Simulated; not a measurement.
# How long does CCSD(T) take for B2H2OF?

B2H2OF has 6 atoms, and is taken here as neutral and with spin multiplicity 2. A run at the CCSD(T)/def2-TZVPP level (152 basis functions) took 2.5 min, on 2 threads of an Arm Neoverse V1. Every run below took under five minutes.

Neighbour distances: B–F 1.32 Å, B–O 1.62 Å, B–B 1.63 Å, O–H 0.97 to 0.98 Å. Single points, computed with an electronic-structure code. Settings: def2-TZVPP (152 functions); unrestricted. Each one ran with 2 threads of an Arm Neoverse V1.

| Method | Energy (hartree) | Correlation energy (hartree) | Wall time | Notes |
| --- | --- | --- | --- | --- |
| PBE-D4 | −225.67184 | – | 9.5 s |  |
| r²SCAN-D4 | −225.81956 | – | 19 s |  |
| B3LYP-D4 | −225.93848 | – | 11 s |  |
| PBE0-D4 | −225.68070 | – | 16 s |  |
| ωB97M-V | −225.85119 | – | 36 s |  |
| CCSD(T) | −225.50743 | −0.69275 | 2.5 min | 4 frozen orbitals |

No ratio to PBE-D4 is drawn for the higher levels, because of different settings or searches for a lower state. ⟨S²⟩ of the unrestricted determinant reaches 1.44, against 0.75 for a pure spin state. The T1 diagnostic reaches 0.045, so coupled cluster is less dependable here than usual.

The CCSD(T) run was launched with `dft run in.yaml --threads 2 --pin off --events-out ev --progress --plain --max-ram 4352MiB`.

Each time is the wall time of a single run on a host shared with other jobs, which makes it rough. The times of the program are those of a development build of December 2026. Unless noted, its times include a search for a lower state from other starts. Results belong to these settings; their convergence is not shown here.
